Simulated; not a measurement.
# The cost of calculations on CH3AlFK

CH3AlFK has 7 atoms, and is taken here as neutral and with spin multiplicity 1. A run at the r²SCAN-D4/def2-SVP level (85 basis functions) took 1.9 s, on 2 threads of an Arm Neoverse V1.

Neighbour distances include: K–Al 3.30 Å, K–C 2.76 Å, Al–F 1.70 Å, Al–C 1.86 Å. No bond of normal length joins CHAlFK, H and H, which come within 0.84 Å. Single points, run with an electronic-structure code. Hardware for each run: 2 threads of an Arm Neoverse V1.
- r²SCAN-D4 (def2-SVP, 85 functions; no search from other starts): 1.9 s; energy −981.63429 hartree
- HF (STO-3G, 35 functions): 0.16 s; energy −969.06113 hartree

No ratio is drawn from the two times, since the runs differ in settings.

The r²SCAN-D4/def2-SVP run was launched with `dft run input.yaml --threads 2 --pin off --max-ram 4350MiB --events-out events.jsonl --progress --plain --runs-dir runs`.

Times are wall-clock times, each measured once on a shared host, where other jobs can slow it. The program was a development build of December 2026, and later builds may differ in speed. Unless noted, its times include a search for a lower state from other starts. Results belong to these settings; their convergence is not shown here.
